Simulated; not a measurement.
# What PBE and r²SCAN cost for Cr3Se4

The system is a crystal of composition Cr3Se4. A run at the r²SCAN level (14 atoms, 6×6×2 k mesh) took 28 s, on 2 threads of an AMD EPYC 9R45 (Zen 5). Every run below took under a minute.

Cell: 14 atoms, space group C2/m, edges of 6.810, 6.810 and 12.598 Å, angles of 115.7°, 115.7° and 30.7°, 19.03 Å³ per atom. Single points with forces and stress, computed with an electronic-structure code. Settings: a 6×6×2 k mesh; no spin polarisation.

| Method | Basis | Gap (eV) | Pressure (GPa) | Largest force (eV/Å) | Wall time | Hardware |
| --- | --- | --- | --- | --- | --- | --- |
| PBE | PAW (an earlier set), 420 eV | none | −9.8 | 1.093 | 22 s | 2 threads, Intel Xeon Platinum 8488C (Sapphire Rapids) |
| r²SCAN | PAW (an earlier set), 500 eV | none | −11.1 | 1.298 | 28 s | 2 threads, AMD EPYC 9R45 (Zen 5) |

No cost ratio is given, since the runs differ in hardware and settings. The forces show that the atoms are well away from equilibrium.

The r²SCAN run was launched with `dft run input.yaml --threads 2 --pin off --max-ram 5632MiB --backend cpu --events-out ev --progress --plain --runs-dir out`.

Each time is the wall time of a single run on a shared host, where other jobs can slow it. The program was a development build of December 2026, and later builds may differ in speed. Results belong to these settings; their convergence is not shown here.
